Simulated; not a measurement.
# How long does r²SCAN take for NbH3O3Cl2?

NbH3O3Cl2 has 9 atoms, and is taken here as neutral and with spin multiplicity 1. A run at the r²SCAN-D4/def2-SVP level (124 basis functions) needed 4.2 s, on 2 threads of an Arm Neoverse V2.

Neighbour distances: Nb–Cl 2.20 to 2.85 Å, Nb–O 1.76 Å, O–Cl 1.75 Å, O–H 0.96 Å. Single points, computed with an electronic-structure code. Hardware for each run: 2 threads of an Arm Neoverse V2.

| Method | Basis | Energy (hartree) | HOMO–LUMO gap (eV) | Wall time | Notes |
| --- | --- | --- | --- | --- | --- |
| r²SCAN-D4 | def2-SVP (124 functions) | −1204.27657 | 0.64 | 4.2 s | no search from other starts; core potential |
| HF | STO-3G (63 functions) | −4848.51233 | – | 1.3 s |  |

No cost ratio is given, since the runs differ in settings.

The r²SCAN-D4/def2-SVP run was launched with `dft run input.yaml --threads 2 --pin off --max-ram 5220MiB --events-out events.jsonl --progress --plain --runs-dir runs`.

Each time is the wall time of a single run on a host shared with other jobs, which makes it rough. The times of the program are those of a development build of December 2026. Unless noted, its times include a search for a lower state from other starts. Results belong to these settings; their convergence is not shown here.
